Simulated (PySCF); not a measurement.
The cost of calculations on C5H4ClF2N

C5H4ClF2N (SMILES FC(F)c1c[nH]c(Cl)c1) has 13 atoms, and is taken here as neutral and with spin multiplicity 1. A run at the PBE0/def2-SVP level (150 basis functions) finished in 13 s in PySCF, on 1 thread of an Arm Neoverse N1. Every run below took under a minute.

Neighbour distances include: C–Cl 1.71 Å, C–F 1.36 Å, C–N 1.36 Å, C–C 1.37 to 1.49 Å. Single point, computed with PySCF 2.14.0 (with in-house routines). Settings: def2-SVP (150 functions); density fitting. PBE0 took 13 s on 1 thread of an Arm Neoverse N1. Result: energy −906.46562 hartree, HOMO–LUMO gap 6.86 eV, dipole 2.48 D.

The geometry is the same as above. NMR calculation, computed with PySCF 2.14.0 (with in-house routines). Settings: pcSseg-1 (180 functions); density fitting. KT3 took 49 s on 1 thread of an Arm Neoverse N1. Result: mean C shielding 73.7 ppm, mean H shielding 24.89 ppm, HOMO–LUMO gap 4.85 eV.

Times are wall-clock times, each measured once on a host shared with other jobs, which makes it rough. The results hold for the settings shown, and need not be converged.
